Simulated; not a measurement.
# How long does r²SCAN take for PbNHO4?

The system is a periodic cell of composition PbNHO4. A run at the r²SCAN level (7 atoms, 8×6×6 k mesh) needed 54 s, on 1 thread of an Intel Xeon 6975P-C (Granite Rapids).

Cell: 7 atoms, edges of 4.275, 5.609 and 5.670 Å, angles of 100°, 111.9° and 111.8°, 15.59 Å³ per atom. Single points with forces and stress, computed with an electronic-structure code. Settings: no spin polarisation. Each one ran with 1 thread of an Intel Xeon 6975P-C (Granite Rapids).

| Method | Basis | k mesh | Gap (eV) | Pressure (GPa) | Largest force (eV/Å) | Wall time |
| --- | --- | --- | --- | --- | --- | --- |
| PBE | PAW, 420 eV | 4×4×4 | 2.89 | 0.0 | 0.004 | 5.6 s |
| r²SCAN | PAW, 500 eV | 8×6×6 | 3.17 | −3.0 | 0.658 | 54 s |

No cost ratio is given, since the runs differ in settings.

The r²SCAN run was launched with `dft run input.yaml --threads 1 --pin off --max-ram 2816MiB --backend cpu --events-out ev --progress --plain --runs-dir out`.

Each time is the wall time of a single run on a host shared with other jobs, which makes it rough. The times of the program are those of a development build of December 2026. Gaps are read on the k mesh, which can miss the band edges. The results hold for the settings shown, and need not be converged.
